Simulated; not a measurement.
# CH6AlMgSi: results and run times by method

CH6AlMgSi has 10 atoms, and is taken here as neutral and with spin multiplicity 2. A run at the r²SCAN-D4/def2-SVP level (98 basis functions) finished in 13 s, on 2 threads of an Intel Xeon at 2.5 GHz (Skylake/Cascade Lake).

Neighbour distances include: Al–Si 2.52 Å, Mg–Si 2.59 Å, Mg–Al 2.84 Å, Si–C 1.77 Å. Single points, run with an electronic-structure code. Settings: unrestricted. Hardware for each run: 2 threads of an Intel Xeon at 2.5 GHz (Skylake/Cascade Lake).

| Method | Basis | Energy (hartree) | Wall time | Notes |
| --- | --- | --- | --- | --- |
| r²SCAN-D4 | def2-SVP (98 functions) | −773.22374 | 13 s | no search from other starts |
| HF | STO-3G (38 functions) | −762.46027 | 5.7 s |  |

No cost ratio is given, since the runs differ in settings. ⟨S²⟩ of the unrestricted determinant reaches 1.46, against 0.75 for a pure spin state. A busy host probably lengthened the run of HF/STO-3G.

The r²SCAN-D4/def2-SVP run was launched with `dft run input.yaml --threads 2 --pin off --max-ram 4350MiB --events-out events.jsonl --progress --plain --runs-dir runs`.

Times are wall-clock times, each measured once on a shared host, where other jobs can slow it. The times of the program are those of a development build of December 2026. Unless noted, its times include a search for a lower state from other starts. Results belong to these settings; their convergence is not shown here.
